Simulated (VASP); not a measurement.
# CsCuF6 at 2 levels of theory: results, times and hardware

The system is a crystal of composition CsCuF6. A run at the r²SCAN level (8 atoms, 6×6×6 k mesh) needed 16 min in VASP, with 1 MPI rank on an Intel Xeon.

Cell: 8 atoms, space group R-3, edges of 4.983 Å, angles of 96.5°, 15.15 Å³ per atom. Single point with forces, stress and fields on a grid, run with VASP 6.6.1. Settings: plane waves to 600 eV with PAW (Cs_sv, Cu, F); a 6×6×6 k mesh; no spin polarisation. PBE took 3.7 min with 1 MPI rank on an Intel Xeon Platinum 8259CL (Cascade Lake). Result: gap 0.80 eV, pressure 6.1 GPa, largest force 0.616 eV/Å.

The forces show that the atoms are well away from equilibrium.

Another cell: 8 atoms, space group R-3, edges of 5.179 Å, angles of 95.8°, 17.08 Å³ per atom. Single point with forces, stress and fields on a grid, run with VASP 6.6.1. Settings: plane waves to 660 eV with PAW (Cs_sv, Cu, F); a 6×6×6 k mesh; no spin polarisation. r²SCAN took 16 min with 1 MPI rank on an Intel Xeon. Result: gap 0.46 eV, pressure −7.7 GPa, largest force 1.716 eV/Å.

The forces show that the atoms are well away from equilibrium. The time of r²SCAN includes a first step with PBE, which took 6.5 min.

Each step of the r²SCAN run was launched with `mpirun -np 1 vasp_std > vasp.out`.

Times are wall-clock times, each measured once on a host shared with other jobs, which makes it rough. Gaps are read on the k mesh, which can miss the band edges. The results hold for the settings shown, and need not be converged.
